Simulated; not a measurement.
# Si3H2Cl at 2 levels of theory: results, times and hardware

Si3H2Cl (SMILES Cl[Si]1=[Si][SiH2]1) has 6 atoms, and is taken here as neutral and with spin multiplicity 2. A run at the CCSD(T)/def2-SVP level (82 basis functions) needed 35 s, on 1 thread of an Intel Xeon at 2.5 GHz (Skylake/Cascade Lake). Every run below took under a minute.

Neighbour distances: Si–Cl 2.06 Å, Si–Si 2.17 to 2.37 Å, Si–H 1.50 Å. Single points, computed with an electronic-structure code. Settings: unrestricted. Hardware for each run: 1 thread of an Intel Xeon at 2.5 GHz (Skylake/Cascade Lake).
- MP2 (def2-TZVPP, 196 functions; 20 frozen orbitals): 58 s; energy −1327.94128 hartree, correlation energy −0.50167 hartree
- CCSD(T) (def2-SVP, 82 functions; 20 frozen orbitals): 35 s; energy −1327.43422 hartree, correlation energy −0.46056 hartree

No ratio is drawn from the two times, since the runs differ in settings. ⟨S²⟩ of the unrestricted determinant reaches 1.03, against 0.75 for a pure spin state. The T1 diagnostic reaches 0.051, so coupled cluster is less dependable here than usual.

The CCSD(T)/def2-SVP run was launched with `dft run input.yaml --threads 1 --pin off --max-ram 2610MiB --events-out events.jsonl --progress --plain --runs-dir runs`.

Each time is the wall time of a single run on a shared host, where other jobs can slow it. The times of the program are those of a development build of December 2026. Unless noted, its times include a search for a lower state from other starts. Results belong to these settings; their convergence is not shown here.
